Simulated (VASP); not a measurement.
Timings for MgEu: PBE, r²SCAN and more

The system is a crystal of composition MgEu. A run at the r²SCAN level (2 atoms, 6×6×6 k mesh) finished in 4.7 min in VASP, with 1 MPI rank on an Intel Xeon Platinum 8124M (Skylake/Cascade Lake). Every run below took under five minutes.

Cell: 2 atoms, space group Pm-3m, edges of 4.041 Å, angles of 90°, 33.00 Å³ per atom. Single points with populations, run with VASP 6.6.1. Settings: spin-polarised.

Method  Basis                 k mesh    Gap (eV)  Pressure (GPa)  Net moment (μB)  Wall time  Hardware
PBE     PAW (Eu, Mg), 600 eV  8×8×8     none      −0.6            7.23             46 s       1 MPI rank, Intel Xeon Platinum 8559C (Emerald Rapids)
PBEsol  PAW (Eu, Mg), 600 eV  12×12×12  none      −1.8            7.23             2.9 min    1 MPI rank, AMD EPYC (Zen 5)
r²SCAN  PAW (Eu, Mg), 520 eV  6×6×6     none      −0.4            7.32             4.7 min    1 MPI rank, Intel Xeon Platinum 8124M (Skylake/Cascade Lake)

No ratio to PBE is drawn for r²SCAN, since the runs differ in hardware and settings. The time of r²SCAN includes a first step with PBE, which took 54 s.

Each step of the r²SCAN run was launched with:
    mpirun -np 1 vasp_std > vasp.out

Each time is the wall time of a single run on a host shared with other jobs, which makes it rough. The results hold for the settings shown, and need not be converged.
